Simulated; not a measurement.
# How long does r²SCAN take for C2H3LiOZn?

C2H3LiOZn has 8 atoms, and is taken here as neutral and with spin multiplicity 1. A run at the r²SCAN-D4/def2-SVP level (97 basis functions) took 1.2 s, on 1 thread of an AMD EPYC 9R45 (Zen 5).

Neighbour distances include: Zn–O 2.15 Å, Li–Zn 2.44 Å, C–O 1.22 Å, C–C 1.24 Å. No bond of normal length joins C2HLiOZn, H and H, which come within 0.81 Å. Single points, computed with an electronic-structure code. Each one ran with 1 thread of an AMD EPYC 9R45 (Zen 5).
- r²SCAN-D4 (def2-SVP, 97 functions; no search from other starts): 1.2 s; energy −1939.60521 hartree
- HF (STO-3G, 41 functions): 0.56 s; energy −1914.88717 hartree

No cost ratio is given, since the runs differ in settings.

The r²SCAN-D4/def2-SVP run was launched with `dft run input.yaml --threads 1 --pin off --max-ram 2610MiB --events-out events.jsonl --progress --plain --runs-dir runs`.

Each time is the wall time of a single run on a host shared with other jobs, which makes it rough. The program was a development build of December 2026, and later builds may differ in speed. Unless noted, its times include a search for a lower state from other starts. Results belong to these settings; their convergence is not shown here.
